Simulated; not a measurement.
# The cost of calculations on CH2LiS2

CH2LiS2 has 6 atoms, and is taken here as neutral and with spin multiplicity 2. A run at the r²SCAN-D4/def2-SVP level (69 basis functions) needed 7.5 s, on 1 thread of an Arm Neoverse V1. Every run below took under ten seconds.

Neighbour distances include: C–S 1.58 to 1.67 Å, Li–S 2.51 Å, Li–C 2.23 Å, S–H 1.35 Å. Single points, computed with an electronic-structure code. Settings: unrestricted. Each one ran with 1 thread of an Arm Neoverse V1.
- r²SCAN-D4 (def2-SVP, 69 functions; no search from other starts): 7.5 s; energy −842.73432 hartree
- HF (STO-3G, 30 functions): 0.48 s; energy −832.18209 hartree

No cost ratio is given, since the runs differ in settings. ⟨S²⟩ of the unrestricted determinant reaches 0.99, against 0.75 for a pure spin state.

The r²SCAN-D4/def2-SVP run was launched with `dft run input.yaml --threads 1 --pin off --max-ram 2610MiB --events-out events.jsonl --progress --plain --runs-dir runs`.

Times are wall-clock times, each measured once on a shared host, where other jobs can slow it. The program was a development build of December 2026, and later builds may differ in speed. Unless noted, its times include a search for a lower state from other starts. The results hold for the settings shown, and need not be converged.
